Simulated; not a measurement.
# SrZr7O15 at 3 levels of theory: results, times and hardware

The system is a periodic cell of composition SrZr7O15. A relaxation of cell and atoms at the r²SCAN level (23 atoms, 2×4×4 k mesh) took 2.8 min, on 8 threads of an Intel Xeon Platinum 8259CL (Cascade Lake). Every run below took under five minutes.

Starting cell: 23 atoms, space group P1, edges of 10.502, 5.035 and 5.063 Å, angles of 90°, 11.64 Å³ per atom. Relaxations of cell and atoms, run with an electronic-structure code. Settings: a 2×4×4 k mesh; no spin polarisation.
- PBE (plane waves to 420 eV with PAW (an earlier set)): 2.0 min on 8 threads of an Intel Xeon Platinum 8375C (Ice Lake); relaxed volume 12.39 Å³/atom, gap 3.64 eV
- PBEsol (plane waves to 420 eV with PAW (an earlier set)): 2.3 min on 8 threads of an Intel Xeon Platinum 8375C (Ice Lake); relaxed volume 11.98 Å³/atom, gap 3.63 eV
- r²SCAN (plane waves to 500 eV with PAW (an earlier set)): 2.8 min on 8 threads of an Intel Xeon Platinum 8259CL (Cascade Lake); relaxed volume 12.18 Å³/atom, gap 4.12 eV

No ratio to PBE is drawn for r²SCAN, since the runs differ in hardware and settings.

The r²SCAN run was launched with `dft run input.yaml --threads 8 --pin off --max-ram 24576MiB --backend cpu --events-out ev --progress --plain --runs-dir out`.

Each time is the wall time of a single run on a host shared with other jobs, which makes it rough. The times of the program are those of a development build of December 2026. Gaps are read on the k mesh, which can miss the band edges. Results belong to these settings; their convergence is not shown here.
